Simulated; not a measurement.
# What PBE and CCSD(T) cost for CH4AlClO2

CH4AlClO2 has 9 atoms, and is taken here as neutral and with spin multiplicity 1. A run at the CCSD(T)/def2-TZVPP level (233 basis functions) finished in 2.5 min, on 4 threads of an Intel Xeon at 2.5 GHz. Every run below took under five minutes.

Neighbour distances include: Al–Cl 2.07 Å, Al–O 1.70 to 1.86 Å, Al–C 1.97 Å, C–O 1.49 Å. The geometry comes from a search for a transition state. Single points, run with an electronic-structure code. Hardware for each run: 4 threads of an Intel Xeon at 2.5 GHz.

| Method | Basis | Energy (hartree) | Correlation energy (hartree) | HOMO–LUMO gap (eV) | Wall time | Notes |
| --- | --- | --- | --- | --- | --- | --- |
| LDA | def2-TZVPP (233 functions) | −889.78709 | – | – | 2.2 s |  |
| PBE-D4 | def2-TZVPP (233 functions) | −893.23389 | – | – | 3.6 s |  |
| B97M-V | def2-TZVPP (233 functions) | −893.53527 | – | – | 12 s |  |
| r²SCAN-D4 | def2-TZVPP (233 functions) | −893.61391 | – | – | 4.9 s |  |
| HF | STO-3G (37 functions) | −881.03440 | – | – | 0.41 s |  |
| B3LYP-D4 | def2-TZVPP (233 functions) | −893.80862 | – | – | 4.6 s |  |
| PBE0-D4 | def2-TZVPP (233 functions) | −893.29193 | – | 5.97 | 6.0 s |  |
| ωB97M-V | def2-TZVPP (233 functions) | −893.65889 | – | – | 12 s |  |
| PBE-QIDH | def2-TZVPP (233 functions) | −893.08985 | – | – | 9.0 s | 13 frozen orbitals |
| MP2 | def2-QZVPP (431 functions) | −892.53374 | −1.01567 | – | 44 s | 13 frozen orbitals |
| RPA@PBE | def2-TZVPP (233 functions) | −892.90492 | −1.47762 | – | 11 s | 13 frozen orbitals |
| CCSD(T) | def2-TZVPP (233 functions) | −892.49481 | −1.00598 | – | 2.5 min | 13 frozen orbitals |

At the same numerical settings on the same kind of machine, PBE-QIDH/def2-TZVPP took about 2.5 times as long as PBE-D4/def2-TZVPP, RPA@PBE/def2-TZVPP about 2.9 times and CCSD(T)/def2-TZVPP about 41 times. No ratio to PBE-D4/def2-TZVPP is drawn for MP2/def2-QZVPP, since the runs differ in settings.

The CCSD(T)/def2-TZVPP run was launched with `dft run in.yaml --threads 4 --pin off --events-out ev --progress --plain --max-ram 9574MiB`.

Each time is the wall time of a single run on a shared host, where other jobs can slow it. The times of the program are those of a development build of December 2026. Unless noted, its times include a search for a lower state from other starts. Results belong to these settings; their convergence is not shown here.
